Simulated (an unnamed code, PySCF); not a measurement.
C4H6N2S: results and run times by method

C4H6N2S (SMILES CSc1cnc[nH]1) has 13 atoms, and is taken here as neutral and with spin multiplicity 1. A run at the CCSD(T)/def2-SVP level (132 basis functions) needed 18 s in the unnamed code, on 4 threads of an Arm Neoverse V1.

Neighbour distances include: C–S 1.75 to 1.81 Å, C–N 1.30 to 1.37 Å, C–C 1.37 Å, N–H 1.01 Å. NMR calculations, computed with PySCF 2.14.0 (with in-house routines). Settings: density fitting. Each run used 1 thread of an Arm Neoverse V2.

Method  Basis                     Mean C shielding (ppm)  Mean H shielding (ppm)  HOMO–LUMO gap (eV)  Notes
BLYP    pcseg-1 (132 functions)   89.3                    26.91                   4.36                continuum solvent, benzene
HSE06   pcSseg-1 (156 functions)  83.6                    26.78                   5.53
PBE0    pcSseg-1 (156 functions)  84.5                    26.77                   6.30                also field gradients

No ratio to BLYP/pcseg-1 is drawn for HSE06/pcSseg-1 or PBE0/pcSseg-1, since the runs differ in settings.

Another geometry was used too. Neighbour distances include: C–S 1.75 to 1.81 Å, C–N 1.31 to 1.38 Å, C–C 1.39 Å, N–H 1.01 Å. Single points, computed with the unnamed code. Each one ran with 4 threads of an Arm Neoverse V1.

Method   Basis                       Energy (hartree)  Correlation energy (hartree)  Wall time  Notes
MP2      def2-TZVPP (312 functions)  −662.71430        −1.22915                      6.9 s      11 frozen orbitals
CCSD(T)  def2-SVP (132 functions)    −662.12803        −1.08010                      18 s       11 frozen orbitals

No cost ratio is given, since the runs differ in settings.

Neighbour distances include: C–S 1.75 to 1.81 Å, C–N 1.30 to 1.37 Å, C–C 1.37 Å, N–H 1.01 Å. Single point, run with the unnamed code. Settings: def2-SVP (132 functions); no search from other starts. r²SCAN-D4 took 1.8 s on 4 threads of an Arm Neoverse V1. Result: energy −663.22505 hartree.

The CCSD(T)/def2-SVP run was launched with:
    dft run input.yaml --threads 4 --pin off --max-ram 7830MiB --events-out events.jsonl --progress --plain --runs-dir runs

Times are wall-clock times, each measured once on a shared host, where other jobs can slow it. The unnamed code was a development build of December 2026, and later builds may differ in speed. Unless noted, its times include a search for a lower state from other starts. The results hold for the settings shown, and need not be converged.
